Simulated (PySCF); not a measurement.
# C4H8N2OSi: results and run times by method

C4H8N2OSi (SMILES CO[SiH2]n1ccnc1) has 16 atoms, and is taken here as neutral and with spin multiplicity 1. A TDDFT calculation at the PBE0/def2-SVPD level (231 basis functions) finished in 19 s in PySCF, on 1 thread of an AMD EPYC 9R45 (Zen 5).

Neighbour distances include: Si–O 1.61 Å, Si–N 1.76 Å, C–O 1.40 Å, C–N 1.30 to 1.37 Å. TDDFT calculations with polarisability, run with PySCF 2.14.0 (with in-house routines). Settings: density fitting. Hardware for each run: 1 thread of an AMD EPYC 9R45 (Zen 5).
- LC-ωPBE (STO-3G, 52 functions; 6 singlets; Tamm–Dancoff; continuum solvent, chloroform): 3.6 s; lowest singlet excitation 7.22 eV, HOMO–LUMO gap 13.71 eV
- PBE0 (def2-SVPD, 231 functions; 6 singlets and 2 triplets): 19 s; lowest singlet excitation 5.74 eV, HOMO–LUMO gap 6.71 eV

No cost ratio is given, since the runs differ in settings.

Times are wall-clock times, each measured once on a host shared with other jobs, which makes it rough. The results hold for the settings shown, and need not be converged.
